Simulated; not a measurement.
# C3H3CaLi at 2 levels of theory: results, times and hardware

C3H3CaLi has 8 atoms, and is taken here as neutral and with spin multiplicity 1. A run at the r²SCAN-D4/def2-SVP level (90 basis functions) finished in 1.2 s, on 2 threads of an Intel Xeon Platinum 8488C (Sapphire Rapids).

Neighbour distances: Ca–C 2.20 to 2.35 Å, C–C 1.39 to 1.45 Å, Li–C 1.85 to 2.08 Å, Ca–H 1.73 Å. No bond of normal length joins C3HCaLi, H and H, which come within 0.82 Å. Single points, computed with an electronic-structure code. Each one ran with 2 threads of an Intel Xeon Platinum 8488C (Sapphire Rapids).
- r²SCAN-D4 (def2-SVP, 90 functions; no search from other starts): 1.2 s; energy −800.73535 hartree
- HF (STO-3G, 36 functions): 0.16 s; energy −790.94339 hartree

No ratio is drawn from the two times, since the runs differ in settings.

The r²SCAN-D4/def2-SVP run was launched with `dft run input.yaml --threads 2 --pin off --max-ram 4350MiB --events-out events.jsonl --progress --plain --runs-dir runs`.

Times are wall-clock times, each measured once on a host shared with other jobs, which makes it rough. The times of the program are those of a development build of December 2026. Unless noted, its times include a search for a lower state from other starts. Results belong to these settings; their convergence is not shown here.
